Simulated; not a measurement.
# How long does HSE06 take for Ga15N15Se?

The system is a supercell of composition Ga15N15Se. A run at the HSE06 level (31 atoms, 1×1×1 shifted k mesh) needed 37 s, on 8 threads of an AMD EPYC 9R45 (Zen 5), building on an earlier run.

Cell: 31 atoms, edges of 6.437, 6.437 and 10.487 Å, angles of 90°, 90° and 120°, 12.14 Å³ per atom. Single points with forces, run with an electronic-structure code. Settings: a 1×1×1 shifted k mesh; spin-polarised; total moment held. Each run used 8 threads of an AMD EPYC 9R45 (Zen 5).
- LDA (plane waves to 420 eV with PAW (an earlier set)): 2.1 s; gap 0.40 eV, largest force 0.237 eV/Å, net moment 2.00 μB
- PBE (plane waves to 550 eV with PAW (an earlier set)): 3.0 s; gap 0.61 eV, largest force 0.011 eV/Å, net moment 2.00 μB
- r²SCAN (plane waves to 500 eV with PAW (an earlier set)): 4.3 s; gap 1.12 eV, largest force 0.643 eV/Å, net moment 2.00 μB
- HSE06 (plane waves to 420 eV with PAW (an earlier set); started from an earlier run; also populations, field gradients and analysis of states): 37 s; gap 1.88 eV, largest force 0.551 eV/Å, net moment 2.00 μB

No ratio to PBE is drawn for r²SCAN or HSE06, since the runs differ in settings. The gap is 1.48 eV wider with HSE06 than with LDA. At one k point in this cell, the results of HSE06 may be off.

The HSE06 run was launched with `dft run input.yaml --threads 8 --pin off --max-ram 18841MiB --backend cpu --events-out ev --progress --plain --runs-dir out`.

Times are wall-clock times, each measured once on a host shared with other jobs, which makes it rough. The times of the program are those of a development build of December 2026. With spin, its times can include a search for a lower state. Gaps lie between the cell's highest filled and lowest empty level on the k mesh. The 1×1×1 mesh is coarse, and a denser one would cost more. The results hold for the settings shown, and need not be converged.
